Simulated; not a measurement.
# C5H5N at 11 levels of theory: results, times and hardware

C5H5N (SMILES c1ccncc1) has 11 atoms, and is taken here as neutral and with spin multiplicity 3, which need not be its ground state. A run at the CCSD(T)/cc-pVDZ level (109 basis functions) finished in 5.3 min, on 1 thread of an Arm Neoverse V2. Every run below took under ten minutes.

Neighbour distances: C–N 1.33 Å, C–C 1.39 Å, C–H 1.08 to 1.09 Å. Single points, run with an electronic-structure code. Settings: cc-pVDZ (109 functions); unrestricted. Hardware for each run: 1 thread of an Arm Neoverse V2.

| Method | Energy (hartree) | Correlation energy (hartree) | Wall time | Notes |
| --- | --- | --- | --- | --- |
| BLYP | −248.03568 | – | 87 s |  |
| SVWN5 | −245.91138 | – | 17 s |  |
| r²SCAN | −248.00602 | – | 80 s |  |
| HF | −246.58809 | – | 17 s |  |
| B3LYP | −248.13990 | – | 39 s |  |
| HSE06 | −247.83709 | – | 37 s |  |
| ωB97M-V | −248.02473 | – | 3.9 min |  |
| B2PLYP | −247.85920 | – | 66 s | 6 frozen orbitals |
| MP2 | −247.31741 | −0.72932 | 20 s | 6 frozen orbitals |
| RPA@PBE | −247.75511 | −1.25101 | 76 s | 6 frozen orbitals |
| CCSD(T) | −247.42165 | −0.83357 | 5.3 min | 6 frozen orbitals |

No ratio to BLYP is drawn for the higher levels, because of different settings or searches for a lower state. ⟨S²⟩ of the unrestricted determinant reaches 2.34, against 2.00 for a pure spin state. MP2 gives 87 % of the correlation energy of CCSD(T).

The CCSD(T) run was launched with `dft run molecule.yaml --threads 1 --pin off --max-ram 3480MiB --events-out events.jsonl --progress --plain --runs-dir runs`.

Each time is the wall time of a single run on a shared host, where other jobs can slow it. The program was a development build of December 2026, and later builds may differ in speed. Unless noted, its times include a search for a lower state from other starts. Results belong to these settings; their convergence is not shown here.
